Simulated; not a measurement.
# The cost of calculations on C6H12O2

C6H12O2 (SMILES COC1COC(C)C1) has 20 atoms, and is taken here as neutral and with spin multiplicity 1. A run at the r²SCAN-D4/def2-SVP level (172 basis functions) took 2.6 s, on 4 threads of an Arm Neoverse V1.

Neighbour distances: C–O 1.40 to 1.42 Å, C–C 1.53 to 1.54 Å, C–H 1.09 to 1.10 Å. Single points, run with an electronic-structure code. Each one ran with 4 threads of an Arm Neoverse V1.

| Method | Basis | Energy (hartree) | Wall time | Notes |
| --- | --- | --- | --- | --- |
| r²SCAN-D4 | def2-SVP (172 functions) | −385.77706 | 2.6 s | no search from other starts |
| HF | STO-3G (52 functions) | −379.14277 | 0.26 s |  |

No ratio is drawn from the two times, since the runs differ in settings.

The r²SCAN-D4/def2-SVP run was launched with `dft run input.yaml --threads 4 --pin off --max-ram 8700MiB --events-out events.jsonl --progress --plain --runs-dir runs`.

Each time is the wall time of a single run on a shared host, where other jobs can slow it. The program was a development build of December 2026, and later builds may differ in speed. Unless noted, its times include a search for a lower state from other starts. Results belong to these settings; their convergence is not shown here.
